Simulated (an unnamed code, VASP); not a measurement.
# The cost of calculations on WSi2

The system is a crystal of composition WSi2. A run at the HSE06 level (9 atoms, 6×6×4 k mesh) took 45 s in the unnamed code, on one NVIDIA H100 GPU and 2 threads of an AMD EPYC 7R13 (Zen 3).

Cell: 9 atoms, space group P6_222, edges of 4.617, 4.617 and 6.653 Å, angles of 90°, 90° and 120°, 13.65 Å³ per atom. Single points with forces and stress, computed with the unnamed code. Settings: a 6×6×4 k mesh; no spin polarisation.

| Method | Basis | Gap (eV) | Pressure (GPa) | Largest force (eV/Å) | Wall time | Hardware |
| --- | --- | --- | --- | --- | --- | --- |
| PBE | PAW, 420 eV | 0.02 | −0.5 | 0.005 | 3.7 s | 1 thread, AMD EPYC 9R45 (Zen 5) |
| r²SCAN | PAW, 500 eV | 0.13 | −5.1 | 0.003 | 5.4 s | 4 threads, Intel Xeon Platinum 8259CL (Cascade Lake) |
| HSE06 | PAW, 420 eV | 0.43 | −6.2 | 0.012 | 45 s | 1 × NVIDIA H100 + 2 threads, AMD EPYC 7R13 (Zen 3) |
| PBE0 | PAW, 420 eV | 1.03 | −6.5 | 0.023 | 55 s | 1 × NVIDIA H100 + 2 threads, AMD EPYC 7R13 (Zen 3) |

No ratio to PBE is drawn for r²SCAN, HSE06 or PBE0, since the runs differ in hardware and settings. The gap is 0.41 eV wider with HSE06 than with PBE.

The starting cell is the same as above. Relaxations of cell and atoms, run with VASP 6.6.1. Settings: no spin polarisation.

| Method | Basis | k mesh | Relaxed volume (Å³/atom) | Gap (eV) |
| --- | --- | --- | --- | --- |
| PBE-D4 | PAW (Si, W_sv), 600 eV | 7×7×4 | 13.25 | 0.23 |
| r²SCAN | PAW (Si, W_sv), 550 eV | 6×6×4 | 13.36 | 0.12 |

r²SCAN includes a first relaxation with PBE.

Each step of the r²SCAN (VASP) run was launched with `mpirun -np 1 vasp_std > vasp.out`.

Times are wall-clock times, each measured once on a host shared with other jobs, which makes it rough. Other jobs may have used the GPU too. The times of the unnamed code are those of a development build of December 2026. Gaps are read on the k mesh, which can miss the band edges. Results belong to these settings; their convergence is not shown here.
